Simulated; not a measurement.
# C6H11ClO2: results and run times by method

C6H11ClO2 (SMILES CC1(C)OCOC1CCl) has 20 atoms, and is taken here as neutral and with spin multiplicity 1. A run at the r²SCAN-D4/def2-SVP level (185 basis functions) finished in 1.6 s, on 4 threads of an Intel Xeon Platinum 8488C (Sapphire Rapids). Every run below took under ten seconds.

Neighbour distances: C–Cl 1.78 Å, C–O 1.40 to 1.43 Å, C–C 1.52 to 1.55 Å, C–H 1.09 to 1.10 Å. Single points, computed with an electronic-structure code. Each run used 4 threads of an Intel Xeon Platinum 8488C (Sapphire Rapids).

| Method | Basis | Energy (hartree) | Wall time | Notes |
| --- | --- | --- | --- | --- |
| r²SCAN-D4 | def2-SVP (185 functions) | −845.22078 | 1.6 s | no search from other starts |
| HF | STO-3G (60 functions) | −833.15056 | 0.30 s |  |

No ratio is drawn from the two times, since the runs differ in settings.

The r²SCAN-D4/def2-SVP run was launched with `dft run input.yaml --threads 4 --pin off --max-ram 8700MiB --events-out events.jsonl --progress --plain --runs-dir runs`.

Times are wall-clock times, each measured once on a host shared with other jobs, which makes it rough. The program was a development build of December 2026, and later builds may differ in speed. Unless noted, its times include a search for a lower state from other starts. Results belong to these settings; their convergence is not shown here.
